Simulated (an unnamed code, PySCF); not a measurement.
# C4H10BNSi at 4 levels of theory: results, times and hardware

C4H10BNSi (SMILES B1C[SiH2]C2(CC2)N1) has 17 atoms, and is taken here as neutral and with spin multiplicity 1. A run at the CCSD(T)/def2-SVP level (152 basis functions) needed 32 s in the unnamed code, on 4 threads of an Arm Neoverse V1.

Neighbour distances include: Si–C 1.88 to 1.90 Å, C–N 1.44 Å, C–C 1.50 to 1.51 Å, B–N 1.40 Å. Single points, computed with the unnamed code. Each one ran with 4 threads of an Arm Neoverse V1.
- MP2 (def2-TZVPP, 368 functions; 11 frozen orbitals): 11 s; energy −526.56840 hartree, correlation energy −1.09935 hartree
- CCSD(T) (def2-SVP, 152 functions; 11 frozen orbitals): 32 s; energy −526.11617 hartree, correlation energy −1.00465 hartree

No cost ratio is given, since the runs differ in settings.

Another geometry was used too. Neighbour distances include: Si–C 1.90 Å, C–N 1.44 Å, B–N 1.38 Å, C–C 1.50 Å. NMR calculation with field gradients, run with PySCF 2.14.0 (with in-house routines). Settings: pcSseg-1 (176 functions); density fitting; PBE0. Result: mean C shielding 170.7 ppm, mean H shielding 29.56 ppm, HOMO–LUMO gap 7.71 eV.

Another geometry was used too. Neighbour distances include: Si–C 1.90 Å, C–N 1.44 Å, C–C 1.50 Å, B–N 1.38 Å. Single point, computed with the unnamed code. Settings: def2-SVP (152 functions); no search from other starts. r²SCAN-D4 took 2.5 s on 4 threads of an Arm Neoverse V1. Result: energy −527.11804 hartree.

The CCSD(T)/def2-SVP run was launched with `dft run input.yaml --threads 4 --pin off --max-ram 7830MiB --events-out events.jsonl --progress --plain --runs-dir runs`.

Times are wall-clock times, each measured once on a host shared with other jobs, which makes it rough. The times of the unnamed code are those of a development build of December 2026. Unless noted, its times include a search for a lower state from other starts. Results belong to these settings; their convergence is not shown here.
